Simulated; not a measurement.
# C2H5AlCaO: results and run times by method

C2H5AlCaO has 10 atoms, and is taken here as neutral and with spin multiplicity 1. A run at the CCSD(T)/def2-SVP level (109 basis functions) needed 10 s, on 2 threads of an Arm Neoverse V2. Every run below took under a minute.

Neighbour distances include: Ca–Al 3.20 Å, Ca–O 2.09 Å, Ca–C 2.97 Å, Al–O 1.69 Å. Single points, computed with an electronic-structure code. Each run used 2 threads of an Arm Neoverse V2.

| Method | Basis | Energy (hartree) | Correlation energy (hartree) | HOMO–LUMO gap (eV) | Dipole (D) | Wall time | Notes |
| --- | --- | --- | --- | --- | --- | --- | --- |
| PBE0 | def2-TZVPD (238 functions) | −1074.10222 | – | 4.10 | 4.72 | 11 s | also forces |
| MP2 | def2-TZVPP (241 functions) | −1073.16884 | −0.86357 | – | – | 6.3 s | 13 frozen orbitals |
| CCSD(T) | def2-SVP (109 functions) | −1072.67332 | −0.71839 | – | – | 10 s | 13 frozen orbitals |

No ratio to PBE0/def2-TZVPD is drawn for MP2/def2-TZVPP or CCSD(T)/def2-SVP, since the runs differ in settings.

The CCSD(T)/def2-SVP run was launched with `dft run input.yaml --threads 2 --pin off --max-ram 4350MiB --events-out events.jsonl --progress --plain --runs-dir runs`.

Each time is the wall time of a single run on a host shared with other jobs, which makes it rough. The program was a development build of December 2026, and later builds may differ in speed. Unless noted, its times include a search for a lower state from other starts. The results hold for the settings shown, and need not be converged.
